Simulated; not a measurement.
# How long does PBE0 take for Cs2Br2?

Cs2Br2 has 4 atoms, and is taken here with a charge of −1 and with spin multiplicity 2. A run at the PBE0-D4/def2-TZVPD level (178 basis functions) finished in 15 s, on 4 threads of an Arm Neoverse N1, building on an earlier run. Every run below took under a minute.

Neighbour distances: Cs–Cs 4.79 Å, Cs–Br 3.36 Å. Single points, computed with an electronic-structure code. Settings: def2-TZVPD (178 functions); unrestricted; no search from other starts; core potential; started from an earlier run. Each one ran with 4 threads of an Arm Neoverse N1.

| Method | Energy (hartree) | Wall time |
| --- | --- | --- |
| PBE-D4 | −5188.10365 | 12 s |
| r²SCAN-D4 | −5188.85727 | 27 s |
| PBE0-D4 | −5188.27004 | 15 s |

No ratio to PBE-D4 is drawn for r²SCAN-D4 or PBE0-D4, because of a start from an earlier run. The highest filled level lies above zero in at least one run, where the extra charge is then held only by the finite basis.

The PBE0-D4 run was launched with `dft run in.yaml --threads 4 --pin off --events-out ev --progress --plain --max-ram 3916MiB`.

Times are wall-clock times, each measured once on a host shared with other jobs, which makes it rough. The program was a development build of December 2026, and later builds may differ in speed. The results hold for the settings shown, and need not be converged.
